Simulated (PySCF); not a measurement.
# What PBE and B3LYP cost for CH3ClZn

CH3ClZn has 6 atoms, and is taken here with a charge of +2 and with spin multiplicity 1. A run at the B3LYP-D3(BJ)/def2-TZVP level (134 basis functions) took 4.4 s in PySCF, on 1 thread of an Intel Xeon Platinum 8259CL (Cascade Lake).

Neighbour distances: Zn–Cl 2.23 Å, C–Cl 1.91 Å, C–H 1.10 Å. Single points, computed with PySCF 2.14.0 (with in-house routines). Settings: def2-TZVP (134 functions); density fitting. Each one ran with 1 thread of an Intel Xeon Platinum 8259CL (Cascade Lake).
- PBE-D3(BJ): 13 s; energy −2278.20081 hartree, HOMO–LUMO gap 1.94 eV
- B3LYP-D3(BJ): 4.4 s; energy −2278.78460 hartree, HOMO–LUMO gap 3.56 eV
- CAM-B3LYP-D3(BJ): 4.7 s; energy −2278.80741 hartree, HOMO–LUMO gap 6.44 eV
- PBE0-D3(BJ): 3.9 s; energy −2278.26783 hartree, HOMO–LUMO gap 4.20 eV

At the same numerical settings on the same kind of machine, PBE0-D3(BJ) took about 0.31 times as long as PBE-D3(BJ). A ratio under one can come from fewer iterations or a quieter host.

Each time is the wall time of a single run on a host shared with other jobs, which makes it rough. Results belong to these settings; their convergence is not shown here.
